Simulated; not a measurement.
# What PBE and CCSD(T) cost for CH4LiNSi

CH4LiNSi has 8 atoms, and is taken here as neutral and with spin multiplicity 1. A run at the CCSD(T)/def2-TZVPP level (179 basis functions) needed 18 s, on 2 threads of an Intel Xeon 6975P-C (Granite Rapids).

Neighbour distances include: Si–N 1.80 Å, Si–C 1.79 Å, C–N 1.28 Å, Li–N 2.00 Å. Single points, computed with an electronic-structure code. Settings: def2-TZVPP (179 functions). Hardware for each run: 2 threads of an Intel Xeon 6975P-C (Granite Rapids).

| Method | Energy (hartree) | Correlation energy (hartree) | HOMO–LUMO gap (eV) | Wall time | Notes |
| --- | --- | --- | --- | --- | --- |
| PBE-D4 | −391.94948 | – | – | 4.2 s |  |
| r²SCAN-D4 | −392.14957 | – | – | 3.1 s |  |
| B3LYP-D4 | −392.28343 | – | – | 2.4 s |  |
| PBE0-D4 | −391.98396 | – | 2.28 | 2.4 s |  |
| ωB97M-V | −392.17090 | – | – | 7.5 s |  |
| CCSD(T) | −391.58147 | −0.58666 | – | 18 s | 7 frozen orbitals |

On like hardware and at like settings, r²SCAN-D4 took about 0.75 times as long as PBE-D4, ωB97M-V about 1.8 times and CCSD(T) about 4.3 times. A ratio under one can come from fewer iterations or a quieter host.

The CCSD(T) run was launched with `dft run in.yaml --threads 2 --pin off --events-out ev --progress --plain --max-ram 4352MiB`.

Each time is the wall time of a single run on a host shared with other jobs, which makes it rough. The times of the program are those of a development build of December 2026. Unless noted, its times include a search for a lower state from other starts. Results belong to these settings; their convergence is not shown here.
